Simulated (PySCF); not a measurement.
# C8H7N3O2S at 3 levels of theory: results, times and hardware

C8H7N3O2S (SMILES Nc1nnc(-c2ccc(O)cc2O)s1) has 21 atoms, and is taken here as neutral and with spin multiplicity 1. An NMR calculation at the B3LYP/pcSseg-1 level (280 basis functions) needed 2.6 min in PySCF, on 1 thread of an Intel Xeon Platinum 8375C (Ice Lake).

Neighbour distances include: C–S 1.77 Å, N–N 1.33 Å, C–O 1.34 to 1.35 Å, C–N 1.29 to 1.35 Å. NMR calculations, computed with PySCF 2.14.0 (with in-house routines). Settings: pcSseg-1 (280 functions); density fitting. Hardware for each run: 1 thread of an Intel Xeon Platinum 8375C (Ice Lake).
- PBE: 4.9 min; mean C shielding 44.2 ppm, mean H shielding 25.26 ppm, HOMO–LUMO gap 2.99 eV
- B3LYP: 2.6 min; mean C shielding 39.2 ppm, mean H shielding 25.40 ppm, HOMO–LUMO gap 4.34 eV
- PBE0 (also fields on a grid): 3.2 min; mean C shielding 45.5 ppm, mean H shielding 25.19 ppm, HOMO–LUMO gap 4.70 eV

No ratio to PBE is drawn for B3LYP or PBE0, because of different settings or possibly different loads on the hosts. A busy host probably lengthened the runs of PBE, B3LYP and PBE0.

Times are wall-clock times, each measured once on a host shared with other jobs, which makes it rough. Results belong to these settings; their convergence is not shown here.
